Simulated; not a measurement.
# How long does CCSD(T) take for MoO?

MoO has 2 atoms, and is taken here as neutral and with spin multiplicity 9, which need not be its ground state. A run at the CCSD(T)/def2-QZVPP level (138 basis functions) finished in 7.0 s, on one NVIDIA H100 GPU and 2 threads of an AMD EPYC 7R13 (Zen 3). Every run below took under a minute.

Neighbour distances: Mo–O 1.99 Å. Single points, run with an electronic-structure code. Settings: core potential.

| Method | Basis | Energy (hartree) | Correlation energy (hartree) | Dipole (D) | Wall time | Hardware | Notes |
| --- | --- | --- | --- | --- | --- | --- | --- |
| PBE | def2-SVP (45 functions) | −142.94427 | – | – | 9.0 s | 1 thread, Arm Neoverse V1 | unrestricted |
| B97M-V | def2-SVP (45 functions) | −143.00052 | – | – | 19 s | 1 thread, Arm Neoverse V1 | unrestricted |
| r²SCAN | def2-SVP (45 functions) | −143.02303 | – | 4.26 | 8.0 s | 1 thread, Arm Neoverse V1 | unrestricted; also forces |
| HF | def2-SVP (45 functions) | −142.17849 | – | – | 0.90 s | 1 thread, Arm Neoverse V1 | unrestricted |
| B3LYP | def2-SVP (45 functions) | −143.02572 | – | – | 2.6 s | 1 thread, Arm Neoverse V1 | unrestricted |
| HSE06 | def2-SVP (45 functions) | −142.92935 | – | – | 3.0 s | 1 thread, Arm Neoverse V1 | unrestricted |
| PBE0 | def2-SVP (45 functions) | −142.93338 | – | 4.21 | 2.7 s | 1 thread, Arm Neoverse V1 | unrestricted; also forces |
| B2PLYP | def2-SVP (45 functions) | −142.76103 | – | – | 4.3 s | 1 thread, Arm Neoverse V1 | 5 frozen orbitals; unrestricted |
| MP2 | def2-SVPD (57 functions) | −142.35044 | −0.17424 | – | 3.0 s | 1 thread, Arm Neoverse V1 | 5 frozen orbitals; restricted open-shell; also forces |
| RPA@PBE | def2-SVP (45 functions) | −142.48331 | −0.32067 | – | 12 s | 1 thread, Arm Neoverse V1 | 5 frozen orbitals; unrestricted |
| CCSD | def2-SVP (45 functions) | −142.36226 | −0.18378 | – | 6.5 s | 1 thread, Arm Neoverse V1 | 5 frozen orbitals; unrestricted |
| CCSD(T) | def2-SVP (45 functions) | −142.36477 | −0.18628 | – | 0.87 s | 1 thread, Arm Neoverse V1 | 5 frozen orbitals; unrestricted; no search from other starts |
| CCSD(T) | def2-QZVPP (138 functions) | −142.58135 | −0.27784 | – | 7.0 s | 1 × NVIDIA H100 + 2 threads, AMD EPYC 7R13 (Zen 3) | 5 frozen orbitals; unrestricted |
| CCSDT(Q) | def2-SVP (45 functions) | −142.36529 | −0.18680 | – | 31 s | 1 thread, Arm Neoverse V1 | 5 frozen orbitals; unrestricted |

No ratio to PBE/def2-SVP is drawn for the higher levels, because of different hardware or settings or searches for a lower state.

The CCSD(T)/def2-QZVPP run was launched with `dft run in.yaml --threads 2 --pin off --events-out ev --progress --plain --max-ram 23808MiB --backend cuda --devices 0, --max-vram 18GiB`.

Each time is the wall time of a single run on a shared host, where other jobs can slow it. Other jobs may have used the GPU too. The program was a development build of December 2026, and later builds may differ in speed. Unless noted, its times include a search for a lower state from other starts. Results belong to these settings; their convergence is not shown here.
